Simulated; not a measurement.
What PBEsol and HSE06 cost for Ga32As31

The system is a supercell of composition Ga32As31. A run at the HSE06 level (63 atoms, 1×1×1 shifted k mesh) needed 2.9 min, on one NVIDIA H100 GPU and 4 threads of an AMD EPYC 7R13 (Zen 3). Every run below took under five minutes.

Cell: 63 atoms, edges of 11.320 Å, angles of 90°, 23.02 Å³ per atom. Single point with forces, populations and analysis of states, computed with an electronic-structure code. Settings: plane waves to 420 eV with PAW; a 1×1×1 shifted k mesh; spin-polarised; symmetry off. HSE06 took 2.9 min on one NVIDIA H100 GPU and 4 threads of an AMD EPYC 7R13 (Zen 3). Result: largest force 0.167 eV/Å.

At one k point in this cell, the results of HSE06 may be off.

Starting cell: 63 atoms, edges of 11.320 Å, angles of 90°, 23.02 Å³ per atom. Its atoms' positions may differ from those above. Relaxation of the atoms, computed with an electronic-structure code. Further output: populations. Settings: plane waves to 420 eV with PAW; a 1×1×1 shifted k mesh; spin-polarised; symmetry off. PBEsol took 19 s on one NVIDIA H100 GPU and 4 threads of an AMD EPYC 7R13 (Zen 3). Result: gap 0.28 eV, net moment 1.00 μB.

The HSE06 run was launched with:
    dft run in.yaml --threads 4 --pin off --max-ram 61750MiB --runs-dir r --events-out ev --progress --plain --backend cuda --devices 0, --max-vram 37GiB

Each time is the wall time of a single run on a shared host, where other jobs can slow it. Other jobs may have used the GPU too. The times of the program are those of a development build of December 2026. With spin, its times can include a search for a lower state. Gaps lie between the cell's highest filled and lowest empty level on the k mesh. Results belong to these settings; their convergence is not shown here.
